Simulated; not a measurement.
# How long does r²SCAN take for AlN2H2F?

AlN2H2F (SMILES [F][Al]1[NH][NH]1) has 6 atoms, and is taken here as neutral and with spin multiplicity 1. A run at the r²SCAN-D4/def2-SVP level (70 basis functions) needed 3.6 s, on 1 thread of an AMD EPYC (Zen 3). Every run below took under ten seconds.

Neighbour distances: Al–F 1.65 Å, Al–N 1.77 Å, N–N 1.56 Å, N–H 1.01 Å. Single points, run with an electronic-structure code. Each run used 1 thread of an AMD EPYC (Zen 3).
- r²SCAN-D4 (def2-SVP, 70 functions; no search from other starts): 3.6 s; energy −452.60498 hartree, HOMO–LUMO gap 2.16 eV
- HF (STO-3G, 26 functions): 0.34 s; energy −445.64060 hartree

No ratio is drawn from the two times, since the runs differ in settings.

The r²SCAN-D4/def2-SVP run was launched with `dft run input.yaml --threads 1 --pin off --max-ram 2610MiB --events-out events.jsonl --progress --plain --runs-dir runs`.

Times are wall-clock times, each measured once on a shared host, where other jobs can slow it. The program was a development build of December 2026, and later builds may differ in speed. Unless noted, its times include a search for a lower state from other starts. Results belong to these settings; their convergence is not shown here.
